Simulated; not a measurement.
C4H6BF at 8 levels of theory: results, times and hardware

C4H6BF (SMILES BC=C(F)C=C) has 12 atoms, and is taken here as neutral and with spin multiplicity 1. A run at the CCSD(T)/def2-TZVPP level (270 basis functions) took 4.4 min, on 4 threads of an Arm Neoverse V1. Every run below took under five minutes.

Neighbour distances include: C–F 1.33 Å, C–C 1.33 to 1.45 Å, B–C 1.52 Å, C–H 1.08 to 1.09 Å. Single points, run with an electronic-structure code. Each run used 4 threads of an Arm Neoverse V1.

Method     Basis                       Energy (hartree)  Correlation energy (hartree)  HOMO–LUMO gap (eV)  Dipole (D)  Wall time  Notes
PBE-D4     def2-TZVPP (270 functions)  −280.43875        –                             3.21                2.95        2.8 s      also forces
r²SCAN-D4  def2-TZVPP (270 functions)  −280.62774        –                             3.54                2.92        5.0 s      also forces
PBE0-D4    def2-TZVPP (270 functions)  −280.46032        –                             5.03                –           2.9 s
ωB97M-V    def2-TZVPP (270 functions)  −280.66715        –                             9.04                2.75        12 s       also forces
ωB97X-V    def2-TZVPP (270 functions)  −280.69212        –                             9.24                –           8.0 s
B2PLYP     def2-TZVPP (270 functions)  −280.55839        –                             –                   –           7.5 s      6 frozen orbitals
MP2        def2-QZVPP (522 functions)  −280.20952        −1.04988                      –                   –           32 s       6 frozen orbitals
CCSD(T)    def2-TZVPP (270 functions)  −280.21121        −1.06379                      –                   –           4.4 min    6 frozen orbitals

On like hardware and at like settings, r²SCAN-D4/def2-TZVPP took about 1.8 times as long as PBE-D4/def2-TZVPP, and ωB97M-V/def2-TZVPP about 4.4 times. No ratio to PBE-D4/def2-TZVPP is drawn for the other higher levels, since the runs differ in settings.

The CCSD(T)/def2-TZVPP run was launched with:
    dft run in.yaml --threads 4 --pin off --events-out ev --progress --plain --max-ram 10444MiB

Times are wall-clock times, each measured once on a shared host, where other jobs can slow it. The program was a development build of December 2026, and later builds may differ in speed. Unless noted, its times include a search for a lower state from other starts. The results hold for the settings shown, and need not be converged.
